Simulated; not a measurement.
# What r²SCAN and CCSD(T) cost for C5H9NOSi

C5H9NOSi (SMILES CO[SiH]1C=CC=C1N) has 17 atoms, and is taken here as neutral and with spin multiplicity 1. A run at the CCSD(T)/def2-SVP level (161 basis functions) took 2.3 min, on 2 threads of an Arm Neoverse V1.

Neighbour distances include: Si–O 1.67 Å, Si–C 1.86 to 1.91 Å, C–O 1.41 Å, C–N 1.36 Å. Single points, run with an electronic-structure code. Each one ran with 2 threads of an Arm Neoverse V1.

| Method | Basis | Energy (hartree) | Correlation energy (hartree) | Wall time | Notes |
| --- | --- | --- | --- | --- | --- |
| MP2 | def2-TZVPP (385 functions) | −614.33293 | −1.36706 | 34 s | 12 frozen orbitals |
| CCSD(T) | def2-SVP (161 functions) | −613.70131 | −1.21350 | 2.3 min | 12 frozen orbitals |

No ratio is drawn from the two times, since the runs differ in settings.

Another geometry was used too. Neighbour distances include: Si–O 1.63 Å, Si–C 1.87 to 1.89 Å, C–O 1.40 Å, C–N 1.37 Å. Single point, run with an electronic-structure code. Settings: def2-SVP (161 functions); no search from other starts. r²SCAN-D4 took 5.1 s on 2 threads of an Arm Neoverse V1. Result: energy −614.86645 hartree, HOMO–LUMO gap 2.76 eV.

The CCSD(T)/def2-SVP run was launched with `dft run input.yaml --threads 2 --pin off --max-ram 5220MiB --events-out events.jsonl --progress --plain --runs-dir runs`.

Each time is the wall time of a single run on a host shared with other jobs, which makes it rough. The times of the program are those of a development build of December 2026. Unless noted, its times include a search for a lower state from other starts. The results hold for the settings shown, and need not be converged.
